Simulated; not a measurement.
# B64P63 at 3 levels of theory: results, times and hardware

The system is a supercell of composition B64P63 with a charge of −1 per cell. A run at the HSE06 level (127 atoms, 1×1×1 shifted k mesh) finished in 82 s, on one NVIDIA H100 GPU and 4 threads of an AMD EPYC 7R13 (Zen 3), building on an earlier run. Every run below took under five minutes.

Cell: 127 atoms, edges of 12.864 Å, angles of 60°, 11.85 Å³ per atom. Single points with forces, computed with an electronic-structure code. Settings: spin-polarised; total moment held. Hardware for each run: one NVIDIA H100 GPU and 4 threads of an AMD EPYC 7R13 (Zen 3).

| Method | Basis | k mesh | Gap (eV) | Largest force (eV/Å) | Net moment (μB) | Wall time | Notes |
| --- | --- | --- | --- | --- | --- | --- | --- |
| PBE | PAW (an earlier set), 420 eV | 2×2×2 shifted | none | 0.219 | 2.00 | 36 s | started from an earlier run; also populations, field gradients and analysis of states |
| r²SCAN | PAW (an earlier set), 500 eV | 2×2×2 shifted | 0.32 | 0.204 | 2.00 | 13 s |  |
| HSE06 | PAW (an earlier set), 420 eV | 1×1×1 shifted | – | 0.113 | – | 82 s | started from an earlier run; also populations, field gradients and analysis of states |

No ratio to PBE is drawn for r²SCAN or HSE06, since the runs differ in settings. At one k point in this cell, the results of HSE06 may be off.

Each time is the wall time of a single run on a host shared with other jobs, which makes it rough. Other jobs may have used the GPU too. The times of the program are those of a development build of December 2026. With spin, its times can include a search for a lower state. Gaps lie between the cell's highest filled and lowest empty level on the k mesh. Results belong to these settings; their convergence is not shown here.
